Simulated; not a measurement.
# What PBE and CCSD(T) cost for CH4BBr

CH4BBr has 7 atoms, and is taken here as neutral and with spin multiplicity 1. A run at the CCSD(T)/def2-TZVPP level (166 basis functions) finished in 57 s, on 2 threads of an Arm Neoverse V1.

Neighbour distances include: C–Br 1.92 Å, B–C 1.45 Å, Br–H 1.46 Å, C–H 1.08 Å. Single points, computed with an electronic-structure code. Settings: def2-TZVPP (166 functions). Each one ran with 2 threads of an Arm Neoverse V1.
- PBE-D4: 1.9 s; energy −2638.93353 hartree
- r²SCAN-D4: 4.6 s; energy −2639.35623 hartree
- B3LYP-D4: 3.0 s; energy −2639.46088 hartree
- PBE0-D4: 3.0 s; energy −2639.03114 hartree, HOMO–LUMO gap 5.21 eV
- ωB97M-V: 10 s; energy −2639.22537 hartree
- CCSD(T) (11 frozen orbitals): 57 s; energy −2637.80198 hartree, correlation energy −0.62131 hartree

On like hardware and at like settings, r²SCAN-D4 took about 2.4 times as long as PBE-D4, ωB97M-V about 5.1 times and CCSD(T) about 29 times.

The CCSD(T) run was launched with `dft run in.yaml --threads 2 --pin off --events-out ev --progress --plain --max-ram 4352MiB`.

Times are wall-clock times, each measured once on a host shared with other jobs, which makes it rough. The times of the program are those of a development build of December 2026. Unless noted, its times include a search for a lower state from other starts. The results hold for the settings shown, and need not be converged.
